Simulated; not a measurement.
# Timings for EuSb: PBE and r²SCAN

The system is a crystal of composition EuSb. A run at the r²SCAN level (2 atoms, 8×8×8 k mesh) needed 15 s, on 2 threads of an Intel Xeon 6975P-C (Granite Rapids). Every run below took under a minute.

Cell: 2 atoms, space group F-43m, edges of 5.138 Å, angles of 60°, 47.97 Å³ per atom. Single points with forces, stress and populations, run with an electronic-structure code. Settings: spin-polarised. Each one ran with 2 threads of an Intel Xeon 6975P-C (Granite Rapids).

| Method | Basis | k mesh | Gap (eV) | Pressure (GPa) | Net moment (μB) | Wall time |
| --- | --- | --- | --- | --- | --- | --- |
| PBE | PAW, 420 eV | 6×6×6 | none | 0.0 | 6.00 | 3.7 s |
| r²SCAN | PAW, 500 eV | 8×8×8 | none | −0.1 | 6.00 | 15 s |

No cost ratio is given, since the runs differ in settings.

The r²SCAN run was launched with `dft run input.yaml --threads 2 --pin off --max-ram 2662MiB --backend cpu --events-out ev --progress --plain --runs-dir out`.

Each time is the wall time of a single run on a shared host, where other jobs can slow it. The times of the program are those of a development build of December 2026. With spin, its times can include a search for a lower state. The results hold for the settings shown, and need not be converged.
